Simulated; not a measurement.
How long does CCSD(T) take for SnH3SeS?

SnH3SeS (SMILES [SH]#[Sn][SeH2+]) has 6 atoms, and is taken here with a charge of +1 and with spin multiplicity 1. A run at the CCSD(T)/def2-TZVP level (153 basis functions) finished in 68 s, on 2 threads of an Arm Neoverse V1. Every run below took under five minutes.

Neighbour distances: Sn–Se 2.90 Å, Sn–S 2.41 Å, Se–H 1.48 Å, S–H 1.36 Å. Single points, run with an electronic-structure code. Settings: core potential. Each run used 2 threads of an Arm Neoverse V1.

Method   Basis                       Energy (hartree)  Correlation energy (hartree)  HOMO–LUMO gap (eV)  Wall time  Notes
PBE0     def2-TZVPD (186 functions)  −3015.24173       –                             4.74                9.0 s      also forces
CCSD(T)  def2-TZVP (153 functions)   −3013.09136       −0.79239                      –                   68 s       18 frozen orbitals

No cost ratio is given, since the runs differ in settings.

Another geometry was used too. Neighbour distances: Sn–Se 2.87 Å, Sn–S 2.38 Å, Se–H 1.46 Å, S–H 1.34 Å. Single point, run with an electronic-structure code. Settings: def2-SVP (91 functions); no search from other starts; core potential. r²SCAN-D4 took 1.9 s on 2 threads of an Arm Neoverse V1. Result: energy −3015.26448 hartree.

The CCSD(T)/def2-TZVP run was launched with:
    dft run input.yaml --threads 2 --pin off --max-ram 4350MiB --events-out events.jsonl --progress --plain --runs-dir runs

Times are wall-clock times, each measured once on a shared host, where other jobs can slow it. The times of the program are those of a development build of December 2026. Unless noted, its times include a search for a lower state from other starts. The results hold for the settings shown, and need not be converged.
